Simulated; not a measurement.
# The cost of calculations on GeN2H4F2

GeN2H4F2 (SMILES [NH2][Ge]([NH2])([F])[F]) has 9 atoms, and is taken here as neutral and with spin multiplicity 1. A run at the B3LYP/6-31G* level (103 basis functions) took 13 s, on 1 thread of an Arm Neoverse V1.

Neighbour distances: Ge–F 1.73 Å, Ge–N 1.79 Å, N–H 1.01 Å. Single points, computed with an electronic-structure code. Each run used 1 thread of an Arm Neoverse V1.

| Method | Basis | Energy (hartree) | HOMO–LUMO gap (eV) | Wall time |
| --- | --- | --- | --- | --- |
| HF | STO-3G (42 functions) | −2357.69860 | 19.61 | 0.70 s |
| B3LYP | 6-31G* (103 functions) | −2388.45923 | 7.71 | 13 s |

No cost ratio is given, since the runs differ in settings.

The B3LYP/6-31G* run was launched with `dft run run.yaml --threads 1 --pin off --max-ram 2610MiB --events-out events.jsonl --progress --plain --runs-dir runs`.

Times are wall-clock times, each measured once on a shared host, where other jobs can slow it. The times of the program are those of a development build of December 2026. Unless noted, its times include a search for a lower state from other starts. Results belong to these settings; their convergence is not shown here.
